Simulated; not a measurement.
# How long does HSE06 take for Si32C31Sb?

The system is a supercell of composition Si32C31Sb with a charge of +2 per cell. A run at the HSE06 level (64 atoms, 1×1×1 shifted k mesh) needed 3.9 min, on 7 threads of an Arm Neoverse V2. Every run below took under five minutes.

Cell: 64 atoms, edges of 8.714 Å, angles of 90°, 10.34 Å³ per atom. Single point with forces, populations and analysis of states, computed with an electronic-structure code. Settings: plane waves to 420 eV with PAW; a 1×1×1 shifted k mesh; spin-polarised; symmetry off. HSE06 took 3.9 min on 7 threads of an Arm Neoverse V2. Result: largest force 0.200 eV/Å.

At one k point in this cell, the results of HSE06 may be off.

Starting cell: 64 atoms, edges of 8.714 Å, angles of 90°, 10.34 Å³ per atom. Its atoms' positions may differ from those above. Relaxation of the atoms, computed with an electronic-structure code. Further output: populations. Settings: plane waves to 420 eV with PAW; a 1×1×1 shifted k mesh; spin-polarised; symmetry off. PBEsol took 57 s on 7 threads of an Arm Neoverse V2. Result: gap 0.12 eV, net moment 1.00 μB.

The HSE06 run was launched with `dft run in.yaml --threads 7 --pin off --max-ram 13300MiB --runs-dir r --events-out ev --progress --plain`.

Each time is the wall time of a single run on a shared host, where other jobs can slow it. The program was a development build of December 2026, and later builds may differ in speed. With spin, its times can include a search for a lower state. Gaps lie between the cell's highest filled and lowest empty level on the k mesh. The 1×1×1 mesh is coarse, and a denser one would cost more. Results belong to these settings; their convergence is not shown here.
